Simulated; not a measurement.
# The cost of calculations on ReO2

ReO2 has 3 atoms, and is taken here with a charge of +1 and with spin multiplicity 1. A run at the CCSD(T)/def2-TZVPP level (118 basis functions) took 5.5 s, on 4 threads of an Arm Neoverse V2, building on an earlier run.

Neighbour distances: Re–O 1.64 Å. Single points, computed with an electronic-structure code. Settings: no search from other starts; core potential; started from an earlier run. Each run used 4 threads of an Arm Neoverse V2.

| Method | Basis | Energy (hartree) | Correlation energy (hartree) | HOMO–LUMO gap (eV) | Wall time | Notes |
| --- | --- | --- | --- | --- | --- | --- |
| PBE-D4 | def2-TZVP (102 functions) | −228.37567 | – | 0.52 | 0.65 s | also forces |
| revPBE-D4 | def2-TZVP (102 functions) | −228.52089 | – | 0.55 | 0.50 s |  |
| r²SCAN-D4 | def2-TZVP (102 functions) | −228.42849 | – | 0.93 | 1.2 s |  |
| r²SCAN0-D4 | def2-TZVP (102 functions) | −228.30679 | – | 3.18 | 1.2 s |  |
| r²SCANh-D4 | def2-TZVP (102 functions) | −228.37916 | – | 1.83 | 1.2 s |  |
| ωB97X-V | def2-TZVP (102 functions) | −228.34137 | – | 7.68 | 2.6 s |  |
| MP2 | def2-TZVP (102 functions) | −227.86932 | −0.96243 | – | 0.60 s | 2 frozen orbitals |
| RPA@PBE | def2-TZVP (102 functions) | −228.13025 | −1.28671 | – | 1.7 s | 2 frozen orbitals |
| CCSD(T) | def2-TZVPP (118 functions) | −227.93772 | −1.02082 | – | 5.5 s | 2 frozen orbitals |

No ratio to PBE-D4/def2-TZVP is drawn for the higher levels, since the runs differ in settings. The T1 diagnostic reaches 0.050, so coupled cluster is less dependable here than usual.

The CCSD(T)/def2-TZVPP run was launched with `dft run in.yaml --threads 4 --pin off --events-out ev --progress --plain --max-ram 3916MiB`.

Each time is the wall time of a single run on a shared host, where other jobs can slow it. The program was a development build of December 2026, and later builds may differ in speed. Results belong to these settings; their convergence is not shown here.
